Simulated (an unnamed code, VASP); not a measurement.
CaHg: results and run times by method

The system is a crystal of composition CaHg. A run at the rSCAN level (8 atoms, 4×4×4 k mesh) finished in 6.9 min in VASP, with 1 MPI rank on an Intel Xeon Platinum 8559C (Emerald Rapids).

Starting cell: 2 atoms, space group Fm-3m, edges of 4.470 Å, angles of 60°, 31.59 Å³ per atom. Relaxation of cell and atoms, run with the unnamed code. Settings: plane waves to 420 eV with PAW; a 16×16×16 k mesh; no spin polarisation; PBE. Result: relaxed volume 31.73 Å³/atom, no gap.

Another cell: 8 atoms, space group Fm-3m, edges of 6.332 Å, angles of 90°, 31.73 Å³ per atom. Single point, run with VASP 6.6.1. Settings: plane waves to 520 eV with PAW (Ca_sv, Hg); a 4×4×4 k mesh; no spin polarisation. rSCAN took 6.9 min with 1 MPI rank on an Intel Xeon Platinum 8559C (Emerald Rapids). Result: no gap, pressure −0.7 GPa.

The rSCAN run was launched with:
    mpirun -np 1 vasp_std > vasp.out

Each time is the wall time of a single run on a shared host, where other jobs can slow it. The unnamed code was a development build of December 2026. Results belong to these settings; their convergence is not shown here.
